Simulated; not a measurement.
# Timings for C18H8N6S8: PBE and PBE0

C18H8N6S8 (SMILES Sc1cnc(-c2cnc(-c3cnc(-c4cnc(-c5cnc(-c6cnc(S)s6)s5)s4)s3)s2)s1) has 40 atoms, and is taken here as neutral and with spin multiplicity 3, which need not be its ground state. A run at the PBE0-D4/def2-SVP level (520 basis functions) took 20 s, on one NVIDIA H100 GPU and 2 threads of an AMD EPYC 7R13 (Zen 3).

Neighbour distances include: C–S 1.74 to 1.78 Å, C–N 1.32 to 1.36 Å, C–C 1.39 to 1.44 Å, S–H 1.36 Å. Single points, run with an electronic-structure code. Settings: def2-SVP (520 functions); unrestricted; no search from other starts; density fitting. Each run used one NVIDIA H100 GPU and 2 threads of an AMD EPYC 7R13 (Zen 3).
- PBE-D4 (started from an earlier run): 12 s; energy −4200.55162 hartree
- PBE0-D4: 20 s; energy −4200.77782 hartree

No cost ratio is given, since the runs differ in settings.

The PBE0-D4 run was launched with `dft run in.yaml --threads 2 --pin off --events-out ev --progress --plain --max-ram 32768MiB --backend cuda --devices 0, --max-vram 18GiB`.

Times are wall-clock times, each measured once on a host shared with other jobs, which makes it rough. Other jobs may have used the GPU too. The program was a development build of December 2026, and later builds may differ in speed. The results hold for the settings shown, and need not be converged.
